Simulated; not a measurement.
What PBE and HSE06 cost for LiAl15HO24

The system is a supercell of composition LiAl15HO24. A run at the HSE06 level (41 atoms, 1×1×1 shifted k mesh) needed 27 s, on 8 threads of an AMD EPYC 9R45 (Zen 5), building on an earlier run. Every run below took under a minute.

Cell: 41 atoms, edges of 5.181, 10.361 and 10.361 Å, angles of 55.3°, 8.54 Å³ per atom. Single points with forces, run with an electronic-structure code. Settings: a 1×1×1 shifted k mesh; spin-polarised; total moment held. Hardware for each run: 8 threads of an AMD EPYC 9R45 (Zen 5).

Method  Basis                         Gap (eV)  Largest force (eV/Å)  Net moment (μB)  Wall time  Notes
PBE     PAW (an earlier set), 550 eV  0.15      0.020                 1.00             2.7 s
r²SCAN  PAW (an earlier set), 500 eV  0.18      0.364                 1.00             4.4 s
HSE06   PAW (an earlier set), 420 eV  0.74      0.977                 1.00             27 s       started from an earlier run; also populations, field gradients and analysis of states

No ratio to PBE is drawn for r²SCAN or HSE06, since the runs differ in settings. At one k point in this cell, the results of HSE06 may be off.

The HSE06 run was launched with:
    dft run input.yaml --threads 8 --pin off --max-ram 18841MiB --backend cpu --events-out ev --progress --plain --runs-dir out

Each time is the wall time of a single run on a shared host, where other jobs can slow it. The times of the program are those of a development build of December 2026. With spin, its times can include a search for a lower state. Gaps lie between the cell's highest filled and lowest empty level on the k mesh. The 1×1×1 mesh is coarse, and a denser one would cost more. Results belong to these settings; their convergence is not shown here.
